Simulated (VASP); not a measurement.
# AlSn3: results and run times by method

The system is a crystal of composition AlSn3. A run at the PBE0 level (8 atoms, 2×2×2 k mesh) took 38 min in VASP, with 1 MPI rank on an AMD EPYC 7R43 (Zen 3).

Cell: 8 atoms, space group R-3c, edges of 6.006, 6.006 and 6.355 Å, angles of 61.8°, 118.2° and 120°, 20.80 Å³ per atom. Single points with forces and stress, computed with VASP 6.6.1. Settings: no spin polarisation.
- PBE (plane waves to 500 eV with PAW (Al, Sn_d); 7×7×7 mesh): 6.9 min with 1 MPI rank on an Intel Xeon; no gap, pressure 42.5 GPa, largest force 3.203 eV/Å
- PBE0 (plane waves to 400 eV with PAW (Al, Sn_d); 2×2×2 mesh; also fields on a grid): 38 min with 1 MPI rank on an AMD EPYC 7R43 (Zen 3); no gap, pressure 39.7 GPa, largest force 3.642 eV/Å

No cost ratio is given, since the runs differ in hardware and settings. The forces show that the atoms are well away from equilibrium. The time of PBE0 includes a first step with PBE, which took 56 s.

Each step of the PBE0 run was launched with `mpirun -np 1 vasp_std > vasp.out`.

Times are wall-clock times, each measured once on a shared host, where other jobs can slow it. The 2×2×2 mesh is coarse, and a denser one would cost more. Results belong to these settings; their convergence is not shown here.
